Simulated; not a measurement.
# C5H8Si: results and run times by method

C5H8Si has 14 atoms, and is taken here with a charge of +1 and with spin multiplicity 2. A run at the B2GP-PLYP/pcseg-2 level (296 basis functions) took 24 s, on 4 threads of an Intel Xeon at 2.8 GHz. Every run below took under a minute.

Neighbour distances: Si–C 1.88 Å, C–C 1.21 to 1.45 Å, Si–H 1.49 Å, C–H 1.08 to 1.09 Å. Single point with forces, run with an electronic-structure code. Settings: 6-31++G** (160 functions); unrestricted; density fitting. ωB97X-V took 30 s on 4 threads of an Intel Xeon at 2.8 GHz. Result: energy −484.31773 hartree.

Another geometry was used too. Neighbour distances: Si–C 1.97 Å, C–C 1.27 to 1.52 Å, Si–H 1.56 Å, C–H 1.14 to 1.15 Å. The geometry need not be a minimum. Single point, run with an electronic-structure code. Settings: pcseg-2 (296 functions); unrestricted; scalar-relativistic. B2GP-PLYP (10 frozen orbitals) took 24 s on 4 threads of an Intel Xeon at 2.8 GHz. Result: energy −484.70690 hartree.

The B2GP-PLYP/pcseg-2 run was launched with `dft run in.yaml --threads 4 --pin off --events-out ev --progress --plain --max-ram 10444MiB`.

Each time is the wall time of a single run on a host shared with other jobs, which makes it rough. The times of the program are those of a development build of December 2026. Unless noted, its times include a search for a lower state from other starts. Results belong to these settings; their convergence is not shown here.
